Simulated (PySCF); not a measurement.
# How long does B3LYP take for C4H3N2?

C4H3N2 (SMILES C1=C[N-]C=CN=1) has 9 atoms, and is taken here with a charge of −1 and with spin multiplicity 1. A run at the B3LYP-D3(BJ)/ma-def2-TZVP level (228 basis functions) took 7.6 s in PySCF, on 1 thread of an Intel Xeon 6975P-C (Granite Rapids). Every run below took under a minute.

Neighbour distances: C–N 1.33 to 1.38 Å, C–C 1.39 to 1.43 Å, C–H 1.10 Å. Single points, run with PySCF 2.14.0 (with in-house routines). Settings: ma-def2-TZVP (228 functions); density fitting. Hardware for each run: 1 thread of an Intel Xeon 6975P-C (Granite Rapids).
- OPBE: 16 s; energy −263.65370 hartree, HOMO–LUMO gap 1.01 eV
- M06-L: 25 s; energy −263.72891 hartree, HOMO–LUMO gap 1.53 eV
- B3LYP-D3(BJ): 7.6 s; energy −263.79314 hartree, HOMO–LUMO gap 2.54 eV
- CAM-B3LYP-D3(BJ): 7.9 s; energy −263.64756 hartree, HOMO–LUMO gap 4.67 eV
- PBE0-D3(BJ): 7.3 s; energy −263.46913 hartree, HOMO–LUMO gap 2.90 eV

With matching settings and hardware, PBE0-D3(BJ) took about 0.46 times as long as OPBE. A ratio under one can come from fewer iterations or a quieter host. No ratio to OPBE is drawn for M06-L, since the runs differ in settings. The highest filled level lies above zero in at least one run, where the extra charge is then held only by the finite basis.

Times are wall-clock times, each measured once on a shared host, where other jobs can slow it. Results belong to these settings; their convergence is not shown here.
